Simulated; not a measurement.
# Si3NH6F: results and run times by method

Si3NH6F (SMILES [H][Si-]=[N+]([SiH3])[SiH2]F) has 11 atoms, and is taken here as neutral and with spin multiplicity 1. A run at the CCSD(T)/def2-SVP level (112 basis functions) took 7.8 s, on 2 threads of an Intel Xeon Gold 6455B (Sapphire Rapids).

Neighbour distances: Si–F 1.64 Å, Si–N 1.75 to 1.77 Å, Si–H 1.48 to 1.55 Å. Single points, run with an electronic-structure code. Each one ran with 2 threads of an Intel Xeon Gold 6455B (Sapphire Rapids).

| Method | Basis | Energy (hartree) | Correlation energy (hartree) | HOMO–LUMO gap (eV) | Dipole (D) | Wall time | Notes |
| --- | --- | --- | --- | --- | --- | --- | --- |
| PBE0 | def2-TZVPD (260 functions) | −1026.33094 | – | 4.63 | 0.90 | 6.9 s | also forces |
| MP2 | def2-TZVPP (272 functions) | −1025.18988 | −0.81055 | – | – | 7.8 s | 17 frozen orbitals |
| CCSD(T) | def2-SVP (112 functions) | −1024.57711 | −0.70932 | – | – | 7.8 s | 17 frozen orbitals |

No ratio to PBE0/def2-TZVPD is drawn for MP2/def2-TZVPP or CCSD(T)/def2-SVP, since the runs differ in settings.

Another geometry was used too. Neighbour distances: Si–F 1.61 Å, Si–N 1.72 to 1.75 Å, Si–H 1.45 to 1.50 Å. Single point, computed with an electronic-structure code. Settings: def2-SVP (112 functions); no search from other starts. r²SCAN-D4 took 1.6 s on 2 threads of an Intel Xeon Gold 6455B (Sapphire Rapids). Result: energy −1026.19162 hartree, HOMO–LUMO gap 2.83 eV.

The CCSD(T)/def2-SVP run was launched with `dft run input.yaml --threads 2 --pin off --max-ram 4350MiB --events-out events.jsonl --progress --plain --runs-dir runs`.

Times are wall-clock times, each measured once on a host shared with other jobs, which makes it rough. The times of the program are those of a development build of December 2026. Unless noted, its times include a search for a lower state from other starts. Results belong to these settings; their convergence is not shown here.
